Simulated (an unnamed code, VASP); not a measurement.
# InF3 at 4 levels of theory: results, times and hardware

The system is a crystal of composition InF3. A run at the HSE06 level (4 atoms, 4×4×4 k mesh) finished in 2.0 min in the unnamed code, on 1 thread of an Intel Xeon 6975P-C (Granite Rapids).

Cell: 4 atoms, space group Pm-3m, edges of 4.189 Å, angles of 90°, 18.37 Å³ per atom. Single points, computed with the unnamed code. Settings: no spin polarisation. Each run used 1 thread of an Intel Xeon 6975P-C (Granite Rapids).
- PBE (plane waves to 420 eV with PAW; 6×6×6 mesh; started from an earlier run; also bands on a path): 2.3 s; gap 3.63 eV
- r²SCAN (plane waves to 500 eV with PAW; 6×6×6 mesh; also forces and stress): 3.0 s; gap 4.56 eV, pressure −3.3 GPa
- HSE06 (plane waves to 420 eV with PAW; 4×4×4 mesh; also forces, stress, bands on a path, DOS and populations): 2.0 min; gap 5.91 eV, pressure −3.0 GPa

No ratio to PBE is drawn for r²SCAN or HSE06, since the runs differ in settings.

Starting cell: 4 atoms, space group Pm-3m, edges of 4.178 Å, angles of 90°, 18.23 Å³ per atom. Relaxation of cell and atoms, run with VASP 6.6.1. Further output: populations. Settings: plane waves to 660 eV with PAW (F, In_d); a 4×4×4 k mesh; noncollinear spin; r²SCAN+SOC with 1 MPI rank on an Intel Xeon Platinum 8559C (Emerald Rapids). Result: relaxed volume 17.77 Å³/atom.

The HSE06 run was launched with `dft run input.yaml --threads 1 --pin off --max-ram 2560MiB --backend cpu --events-out ev --progress --plain --runs-dir out`.

Each time is the wall time of a single run on a shared host, where other jobs can slow it. The unnamed code was a development build of December 2026, and later builds may differ in speed. Gaps are read on the k mesh, which can miss the band edges. The results hold for the settings shown, and need not be converged.
